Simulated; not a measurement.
What PBE and CCSD(T) cost for HS2O

HS2O has 4 atoms, and is taken here with a charge of −1 and with spin multiplicity 1. A run at the CCSD(T)/def2-TZVPPD level (159 basis functions) needed 22 s, on 2 threads of an Arm Neoverse V1.

Neighbour distances: S–S 2.01 Å, S–O 1.72 Å, O–H 0.96 Å. Single points, run with an electronic-structure code. Settings: def2-TZVPPD (159 functions). Each run used 2 threads of an Arm Neoverse V1.

Method     Energy (hartree)  Correlation energy (hartree)  HOMO–LUMO gap (eV)  Wall time  Notes
PBE-D4     −871.90787        –                             –                   1.5 s
r²SCAN-D4  −872.22337        –                             –                   3.5 s
B3LYP-D4   −872.35546        –                             –                   2.5 s
PBE0-D4    −871.95886        –                             3.51                2.2 s
ωB97M-V    −872.25116        –                             –                   7.0 s
CCSD(T)    −871.23931        −0.66473                      –                   22 s       11 frozen orbitals

With matching settings and hardware, r²SCAN-D4 took about 2.3 times as long as PBE-D4, ωB97M-V about 4.7 times and CCSD(T) about 14 times. The highest filled level lies above zero in at least one run, where the extra charge is then held only by the finite basis.

The CCSD(T) run was launched with:
    dft run in.yaml --threads 2 --pin off --events-out ev --progress --plain --max-ram 4352MiB

Times are wall-clock times, each measured once on a host shared with other jobs, which makes it rough. The times of the program are those of a development build of December 2026. Unless noted, its times include a search for a lower state from other starts. Results belong to these settings; their convergence is not shown here.
